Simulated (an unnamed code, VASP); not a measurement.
# What PBE and r²SCAN cost for AlCl

The system is a crystal of composition AlCl. A run at the r²SCAN level (4 atoms, 7×7×5 k mesh) finished in 3.0 min in VASP, with 1 MPI rank on an AMD EPYC (Zen 5).

Starting cell: 8 atoms, space group P6_3/mmc, edges of 3.827, 3.827 and 12.801 Å, angles of 90°, 90° and 120°, 20.30 Å³ per atom. Relaxation of cell and atoms, computed with the unnamed code. Settings: plane waves to 420 eV with PAW; a 5×5×2 k mesh; no spin polarisation; PBE. Result: relaxed volume 26.27 Å³/atom, gap 0.50 eV.

Another cell: 4 atoms, space group P6_3/mmc, edges of 4.113, 4.113 and 5.854 Å, angles of 90°, 90° and 120°, 21.44 Å³ per atom. Single point with forces and stress, computed with VASP 6.6.1. Settings: plane waves to 550 eV with PAW (Al, Cl); a 7×7×5 k mesh; no spin polarisation. r²SCAN took 3.0 min with 1 MPI rank on an AMD EPYC (Zen 5). Result: gap 0.02 eV, pressure 8.0 GPa.

The time of r²SCAN includes a first step with PBE, which took 39 s.

Each step of the r²SCAN run was launched with `mpirun -np 1 vasp_std > vasp.out`.

Times are wall-clock times, each measured once on a shared host, where other jobs can slow it. Gaps are read on the k mesh, which can miss the band edges. The results hold for the settings shown, and need not be converged.
